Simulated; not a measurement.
C3H5Cl2F: results and run times by method

C3H5Cl2F has 11 atoms, and is taken here with a charge of +1 and with spin multiplicity 2. A run at the r²SCAN0/def2-TZVPD level (288 basis functions) needed 3.4 min, on 4 threads of an Arm Neoverse V1.

Neighbour distances: C–Cl 1.78 to 1.80 Å, C–F 1.36 Å, C–C 1.50 to 1.52 Å, C–H 1.09 Å. Single points, computed with an electronic-structure code. Hardware for each run: 4 threads of an Arm Neoverse V1.

Method           Basis                        Energy (hartree)  Wall time  Notes
B97              6-31G (72 functions)         −1136.85908       14 s       unrestricted
r²SCAN0          def2-TZVPD (288 functions)   −1137.08997       3.4 min    restricted open-shell
r²SCAN50-D3(BJ)  def2-mTZVPP (160 functions)  −1137.03418       13 s       unrestricted; no search from other starts

No ratio to B97/6-31G is drawn for r²SCAN0/def2-TZVPD or r²SCAN50-D3(BJ)/def2-mTZVPP, since the runs differ in settings.

The r²SCAN0/def2-TZVPD run was launched with:
    dft run in.yaml --threads 4 --pin off --events-out ev --progress --plain --max-ram 10444MiB

Each time is the wall time of a single run on a host shared with other jobs, which makes it rough. The program was a development build of December 2026, and later builds may differ in speed. Unless noted, its times include a search for a lower state from other starts. Results belong to these settings; their convergence is not shown here.
